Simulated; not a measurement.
# K3H3: results and run times by method

K3H3 has 6 atoms, and is taken here with a charge of +1 and with spin multiplicity 2. A run at the CCSD(T)/def2-TZVPP level (141 basis functions) needed 52 s, on 4 threads of an Arm Neoverse V1, building on an earlier run. Every run below took under a minute.

Neighbour distances: K–K 4.57 Å, K–H 2.35 Å, H–H 0.75 Å. No bond of normal length joins K2H, K and H2, which come within 3.15 Å. Single points, computed with an electronic-structure code. Settings: unrestricted; no search from other starts. Hardware for each run: 4 threads of an Arm Neoverse V1.

| Method | Basis | Energy (hartree) | Correlation energy (hartree) | Wall time | Notes |
| --- | --- | --- | --- | --- | --- |
| BLYP-D4 | def2-TZVP (117 functions) | −1801.37949 | – | 3.0 s | started from an earlier run |
| PBE-D4 | def2-TZVP (117 functions) | −1800.72481 | – | 2.9 s | started from an earlier run; also forces |
| B97M-V | def2-TZVP (117 functions) | −1800.93600 | – | 14 s | started from an earlier run |
| r²SCAN-D4 | def2-TZVP (117 functions) | −1801.27508 | – | 6.5 s | started from an earlier run |
| HF | 6-31G (87 functions) | −1798.94544 | – | 0.75 s |  |
| B3LYP-D4 | def2-TZVP (117 functions) | −1801.44660 | – | 3.6 s | started from an earlier run |
| BHLYP-D4 | def2-TZVP (117 functions) | −1801.42045 | – | 3.3 s | started from an earlier run |
| ωB97M-V | def2-TZVP (117 functions) | −1801.28788 | – | 13 s | started from an earlier run |
| PBE-QIDH | def2-TZVP (117 functions) | −1800.57252 | – | 4.0 s | 15 frozen orbitals; started from an earlier run |
| MP2 | def2-TZVP (117 functions) | −1799.57097 | −0.51832 | 1.1 s | 15 frozen orbitals; started from an earlier run |
| RPA@PBE | def2-TZVP (117 functions) | −1799.88745 | −0.85144 | 3.3 s | 15 frozen orbitals; started from an earlier run |
| CCSD(T) | def2-TZVPP (141 functions) | −1799.63771 | −0.58424 | 52 s | 15 frozen orbitals; started from an earlier run |

No ratio to PBE-D4/def2-TZVP is drawn for the higher levels, since the runs differ in settings.

The CCSD(T)/def2-TZVPP run was launched with `dft run in.yaml --threads 4 --pin off --events-out ev --progress --plain --max-ram 3916MiB`.

Each time is the wall time of a single run on a host shared with other jobs, which makes it rough. The program was a development build of December 2026, and later builds may differ in speed. The results hold for the settings shown, and need not be converged.
